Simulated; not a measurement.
# How long does r²SCAN take for CH4OSn?

CH4OSn has 7 atoms, and is taken here with a charge of +1 and with spin multiplicity 2. A run at the r²SCAN-D4/def2-SVP level (74 basis functions) finished in 3.9 s, on 1 thread of an Arm Neoverse V2. Every run below took under ten seconds.

Neighbour distances include: Sn–C 2.51 Å, C–O 1.36 Å, Sn–H 1.88 Å, O–H 0.97 Å. Single points, run with an electronic-structure code. Settings: unrestricted. Hardware for each run: 1 thread of an Arm Neoverse V2.
- r²SCAN-D4 (def2-SVP, 74 functions; no search from other starts; core potential): 3.9 s; energy −329.62280 hartree
- HF (STO-3G, 41 functions): 1.4 s; energy −6076.60652 hartree

No ratio is drawn from the two times, since the runs differ in settings. ⟨S²⟩ of the unrestricted determinant reaches 0.96, against 0.75 for a pure spin state.

The r²SCAN-D4/def2-SVP run was launched with `dft run input.yaml --threads 1 --pin off --max-ram 2610MiB --events-out events.jsonl --progress --plain --runs-dir runs`.

Times are wall-clock times, each measured once on a shared host, where other jobs can slow it. The times of the program are those of a development build of December 2026. Unless noted, its times include a search for a lower state from other starts. The results hold for the settings shown, and need not be converged.
